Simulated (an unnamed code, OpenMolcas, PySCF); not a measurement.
What PBE and CCSD(T) cost for CH5BFNO

CH5BFNO (SMILES COB(N)F) has 10 atoms, and is taken here as neutral and with spin multiplicity 1. A run at the CCSD(T)/def2-QZVPP level (435 basis functions) needed 29 s in the unnamed code, on one NVIDIA H100 GPU and 2 threads of an AMD EPYC 7R13 (Zen 3).

Neighbour distances include: C–O 1.41 Å, B–F 1.35 Å, B–O 1.36 Å, B–N 1.40 Å. Single points, computed with the unnamed code.

Method     Basis                       Energy (hartree)  Correlation energy (hartree)  HOMO–LUMO gap (eV)  Dipole (D)  Wall time  Hardware                                            Notes
PBE-D4     def2-TZVPP (225 functions)  −295.72744        –                             6.33                0.84        3.8 s      2 threads, AMD EPYC 7R13 (Zen 3)                    also forces
r²SCAN-D4  def2-TZVPP (225 functions)  −295.91473        –                             7.41                0.82        7.0 s      2 threads, AMD EPYC 7R13 (Zen 3)                    also forces
B3LYP-D4   def2-TZVPP (225 functions)  −296.08329        –                             8.01                0.80        6.0 s      2 threads, AMD EPYC 7R13 (Zen 3)                    also forces
PBE0-D4    def2-TZVPP (225 functions)  −295.74388        –                             8.63                –           4.0 s      2 threads, AMD EPYC 7R13 (Zen 3)
ωB97M-V    def2-TZVPP (225 functions)  −295.96393        –                             12.26               0.77        15 s       2 threads, AMD EPYC 7R13 (Zen 3)                    also forces
B2PLYP     def2-TZVPP (225 functions)  −295.85994        –                             –                   –           8.0 s      2 threads, AMD EPYC 7R13 (Zen 3)                    5 frozen orbitals
CCSD(T)    def2-TZVPP (225 functions)  −295.52704        −1.02319                      –                   –           4.5 s      1 × NVIDIA H100 + 2 threads, AMD EPYC 7R13 (Zen 3)  5 frozen orbitals
CCSD(T)    def2-QZVPP (435 functions)  −295.61279        −1.09497                      –                   –           29 s       1 × NVIDIA H100 + 2 threads, AMD EPYC 7R13 (Zen 3)  5 frozen orbitals

No ratio to PBE-D4/def2-TZVPP is drawn for the higher levels, because of different hardware or settings or possibly different loads on the hosts.

Another geometry was used too. Neighbour distances include: C–O 1.41 Å, B–F 1.34 Å, B–O 1.36 Å, B–N 1.40 Å. Single points, run with OpenMolcas 26.06. Settings: cc-pVDZ (95 functions). Each one ran with 1 thread of an AMD EPYC 7R43 (Zen 3).

Method  Energy (hartree)  Correlation energy (hartree)  HOMO–LUMO gap (eV)  Dipole (D)  Notes
PBE     −295.59709        –                             6.77                3.24        also forces
r²SCAN  −295.79218        –                             7.91                3.36        also forces
HF      −294.38548        –                             16.16               3.72        also forces
B3LYP   −295.94519        –                             8.58                3.37        also forces
B2PLYP  −295.67436        –                             –                   –           5 frozen orbitals
MP2     −295.14662        −0.76114                      –                   –           5 frozen orbitals

Neighbour distances at the start include: C–O 1.41 Å, B–F 1.35 Å, B–O 1.35 Å, B–N 1.39 Å. Geometry optimisation, computed with the unnamed code. Settings: def2-TZVP (185 functions). PBE0-D4 took 15 s on one NVIDIA H100 GPU and 2 threads of an AMD EPYC 7R13 (Zen 3). Result: energy −295.74132 hartree, dipole 0.83 D.

Neighbour distances include: C–O 1.41 Å, B–F 1.34 Å, B–O 1.36 Å, B–N 1.40 Å. Single points with forces, computed with PySCF 2.14.0. Each one ran with 1 thread of an Arm Neoverse V2.

Method  Basis                        Energy (hartree)  Correlation energy (hartree)  HOMO–LUMO gap (eV)  Dipole (D)  Notes
TPSS    aug-cc-pVDZ (160 functions)  −296.00268        –                             5.88                3.25
HF      def2-SVP (95 functions)      −294.14635        –                             16.10               3.85
PBE0    def2-SVP (95 functions)      −295.38899        –                             9.28                3.57
MP2     6-311G** (120 functions)     −295.26437        −0.81481                      –                   –           5 frozen orbitals

The CCSD(T)/def2-QZVPP run was launched with:
    dft run in.yaml --threads 2 --pin off --events-out ev --progress --plain --max-ram 22528MiB --backend cuda --devices 0, --max-vram 18GiB

Each time is the wall time of a single run on a host shared with other jobs, which makes it rough. Other jobs may have used the GPU too. The unnamed code was a development build of December 2026, and later builds may differ in speed. Unless noted, its times include a search for a lower state from other starts. Results belong to these settings; their convergence is not shown here.
